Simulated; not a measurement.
# The cost of calculations on RuO

RuO has 2 atoms, and is taken here as neutral and with spin multiplicity 5, which need not be its ground state. A run at the CCSD(T)/def2-QZVPP level (145 basis functions) took 94 s, on one NVIDIA H100 GPU and 2 threads of an AMD EPYC 7R13 (Zen 3). Every run below took under five minutes.

Neighbour distances: Ru–O 1.67 Å. Single points, computed with an electronic-structure code. Settings: unrestricted; core potential.

| Method | Basis | Energy (hartree) | Correlation energy (hartree) | Dipole (D) | Wall time | Hardware | Notes |
| --- | --- | --- | --- | --- | --- | --- | --- |
| PBE | def2-SVP (45 functions) | −169.92104 | – | – | 4.8 s | 1 thread, Arm Neoverse V2 |  |
| B97M-V | def2-SVP (45 functions) | −169.93414 | – | – | 9.5 s | 1 thread, Arm Neoverse V2 |  |
| r²SCAN | def2-SVP (45 functions) | −169.97410 | – | 3.11 | 9.0 s | 1 thread, Arm Neoverse V2 | also forces |
| HF | def2-SVP (45 functions) | −168.83313 | – | – | 2.4 s | 1 thread, Arm Neoverse V2 |  |
| B3LYP | def2-SVP (45 functions) | −169.99236 | – | – | 1.8 s | 1 thread, Arm Neoverse V2 |  |
| BHLYP | def2-SVP (45 functions) | −169.79204 | – | – | 2.1 s | 1 thread, Arm Neoverse V2 |  |
| ωB97M-V | def2-SVP (45 functions) | −169.83816 | – | 3.75 | 10 s | 1 thread, Arm Neoverse V2 | also forces |
| B2PLYP | def2-SVP (45 functions) | −169.69726 | – | – | 2.9 s | 1 thread, Arm Neoverse V2 | 5 frozen orbitals |
| RPA@PBE | def2-SVP (45 functions) | −169.35208 | −0.55839 | – | 6.5 s | 1 thread, Arm Neoverse V2 | 5 frozen orbitals |
| CCSD(T) | def2-TZVPP (87 functions) | −169.45811 | −0.49649 | – | 24 s | 1 × NVIDIA H100 + 2 threads, AMD EPYC 7R13 (Zen 3) | 5 frozen orbitals |
| CCSD(T) | def2-QZVPP (145 functions) | −169.49689 | −0.52875 | – | 94 s | 1 × NVIDIA H100 + 2 threads, AMD EPYC 7R13 (Zen 3) | 5 frozen orbitals |
| CCSDT(Q) | def2-SVP (45 functions) | −169.22250 | −0.38937 | – | 65 s | 1 thread, Arm Neoverse V2 | 5 frozen orbitals |

No ratio to PBE/def2-SVP is drawn for the higher levels, because of different hardware or settings or searches for a lower state. ⟨S²⟩ of the unrestricted determinant reaches 6.28, against 6.00 for a pure spin state. The T1 diagnostic reaches 0.087, so coupled cluster is less dependable here than usual.

The CCSD(T)/def2-QZVPP run was launched with `dft run in.yaml --threads 2 --pin off --events-out ev --progress --plain --max-ram 24576MiB --backend cuda --devices 0, --max-vram 18GiB`.

Each time is the wall time of a single run on a host shared with other jobs, which makes it rough. Other jobs may have used the GPU too. The program was a development build of December 2026, and later builds may differ in speed. Unless noted, its times include a search for a lower state from other starts. The results hold for the settings shown, and need not be converged.
